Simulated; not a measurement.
# What PBEsol and r²SCAN cost for NaAsF6

The system is a periodic cell of composition NaAsF6. A relaxation of cell and atoms at the r²SCAN+rVV10 level (8 atoms, 6×6×6 k mesh) needed 2.6 min, on 4 threads of an AMD EPYC (Zen 3). Every run below took under five minutes.

Starting cell: 8 atoms, edges of 5.388, 5.384 and 5.655 Å, angles of 61.5°, 90° and 60.1°, 14.85 Å³ per atom. Relaxation of cell and atoms, computed with an electronic-structure code. Settings: plane waves to 500 eV with PAW; a 6×6×6 k mesh; no spin polarisation. r²SCAN+rVV10 took 2.6 min on 4 threads of an AMD EPYC (Zen 3). Result: relaxed volume 12.72 Å³/atom, gap 6.65 eV.

Starting cell: 8 atoms, space group P1, edges of 5.316, 5.370 and 5.650 Å, angles of 62.1°, 91.9° and 61.7°, 14.82 Å³ per atom. Relaxation of cell and atoms, computed with an electronic-structure code. Further output: fields on a grid. Settings: plane waves to 420 eV with PAW; a 4×4×4 k mesh; no spin polarisation. PBEsol took 82 s on 4 threads of an AMD EPYC (Zen 3). Result: relaxed volume 14.89 Å³/atom, gap 5.56 eV.

The r²SCAN+rVV10 run was launched with `dft run input.yaml --threads 4 --pin off --max-ram 4608MiB --backend cpu --events-out ev --progress --plain --runs-dir out`.

Times are wall-clock times, each measured once on a host shared with other jobs, which makes it rough. The times of the program are those of a development build of December 2026. Gaps are read on the k mesh, which can miss the band edges. The results hold for the settings shown, and need not be converged.
